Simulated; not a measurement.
# C4H8GeSe: results and run times by method

C4H8GeSe (SMILES C1=[CH][GeH2][Se]CC1) has 14 atoms, and is taken here as neutral and with spin multiplicity 1. A run at the CCSD(T)/def2-SVP level (160 basis functions) finished in 44 s, on 4 threads of an Arm Neoverse V2. Every run below took under a minute.

Neighbour distances include: Ge–Se 2.37 Å, C–Se 1.99 Å, Ge–C 1.95 Å, C–C 1.35 to 1.52 Å. Single points, computed with an electronic-structure code. Each run used 4 threads of an Arm Neoverse V2.
- MP2 (def2-TZVPP, 332 functions; 22 frozen orbitals): 9.9 s; energy −4632.58602 hartree, correlation energy −1.19001 hartree
- CCSD(T) (def2-SVP, 160 functions; 22 frozen orbitals): 44 s; energy −4631.75567 hartree, correlation energy −1.09109 hartree

No cost ratio is given, since the runs differ in settings.

Another geometry was used too. Neighbour distances include: Ge–Se 2.33 Å, C–Se 1.99 Å, Ge–C 1.95 Å, C–C 1.33 to 1.52 Å. Single point, computed with an electronic-structure code. Settings: def2-SVP (160 functions); no search from other starts. r²SCAN-D4 took 2.1 s on 4 threads of an Arm Neoverse V2. Result: energy −4635.02128 hartree.

The CCSD(T)/def2-SVP run was launched with `dft run input.yaml --threads 4 --pin off --max-ram 7830MiB --events-out events.jsonl --progress --plain --runs-dir runs`.

Times are wall-clock times, each measured once on a shared host, where other jobs can slow it. The times of the program are those of a development build of December 2026. Unless noted, its times include a search for a lower state from other starts. Results belong to these settings; their convergence is not shown here.
